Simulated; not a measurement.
# C6H15GaO at 12 levels of theory: results, times and hardware

C6H15GaO has 23 atoms, and is taken here as neutral and with spin multiplicity 1. A run at the CCSD(T)/def2-SVP level (205 basis functions) took 2.5 s, on one NVIDIA H100 GPU and 4 threads of an AMD EPYC 7R13 (Zen 3). Every run below took under a minute.

Neighbour distances include: Ga–O 1.80 Å, Ga–C 1.96 to 1.97 Å, C–O 1.41 Å, C–C 1.52 to 1.53 Å. The geometry need not be a minimum. Single points, computed with an electronic-structure code.

| Method | Basis | Energy (hartree) | Correlation energy (hartree) | HOMO–LUMO gap (eV) | Wall time | Hardware | Notes |
| --- | --- | --- | --- | --- | --- | --- | --- |
| LDA | def2-TZVPP (475 functions) | −2232.08267 | – | – | 1.9 s | 1 × NVIDIA H100 + 4 threads, AMD EPYC 7R13 (Zen 3) |  |
| PBE-D4 | def2-TZVPP (475 functions) | −2237.21482 | – | – | 2.2 s | 1 × NVIDIA H100 + 4 threads, AMD EPYC 7R13 (Zen 3) |  |
| B97M-V | def2-TZVPP (475 functions) | −2237.53291 | – | – | 6.0 s | 1 × NVIDIA H100 + 4 threads, AMD EPYC 7R13 (Zen 3) |  |
| r²SCAN-D4 | def2-TZVPP (475 functions) | −2237.72342 | – | – | 2.1 s | 1 × NVIDIA H100 + 4 threads, AMD EPYC 7R13 (Zen 3) |  |
| HF | STO-3G (68 functions) | −2207.95798 | – | – | 0.50 s | 4 threads, AMD EPYC 7R13 (Zen 3) |  |
| B3LYP-D4 | def2-TZVPP (475 functions) | −2238.01031 | – | – | 3.0 s | 1 × NVIDIA H100 + 4 threads, AMD EPYC 7R13 (Zen 3) |  |
| PBE0-D4 | def2-TZVPP (475 functions) | −2237.29918 | – | 7.09 | 2.1 s | 1 × NVIDIA H100 + 4 threads, AMD EPYC 7R13 (Zen 3) |  |
| ωB97M-V | def2-TZVPP (475 functions) | −2237.64500 | – | – | 25 s | 1 × NVIDIA H100 + 4 threads, AMD EPYC 7R13 (Zen 3) |  |
| B2PLYP | def2-TZVPP (475 functions) | −2237.26889 | – | – | 17 s | 1 × NVIDIA H100 + 4 threads, AMD EPYC 7R13 (Zen 3) | 16 frozen orbitals |
| MP2 | def2-TZVPP (475 functions) | −2235.74960 | −1.53717 | – | 17 s | 1 × NVIDIA H100 + 4 threads, AMD EPYC 7R13 (Zen 3) | 16 frozen orbitals |
| RPA@PBE | def2-TZVPP (475 functions) | −2236.62711 | −2.51566 | – | 14 s | 1 × NVIDIA H100 + 4 threads, AMD EPYC 7R13 (Zen 3) | 16 frozen orbitals |
| CCSD(T) | def2-SVP (205 functions) | −2235.01067 | −1.39571 | – | 2.5 s | 1 × NVIDIA H100 + 4 threads, AMD EPYC 7R13 (Zen 3) | 16 frozen orbitals |

No ratio to PBE-D4/def2-TZVPP is drawn for the higher levels, because of different settings or a GPU on a shared host.

The CCSD(T)/def2-SVP run was launched with `dft run in.yaml --threads 4 --pin off --events-out ev --progress --plain --max-ram 46080MiB --backend cuda --devices 0, --max-vram 37GiB`.

Each time is the wall time of a single run on a shared host, where other jobs can slow it. Other jobs may have used the GPU too. The times of the program are those of a development build of December 2026. Unless noted, its times include a search for a lower state from other starts. The results hold for the settings shown, and need not be converged.
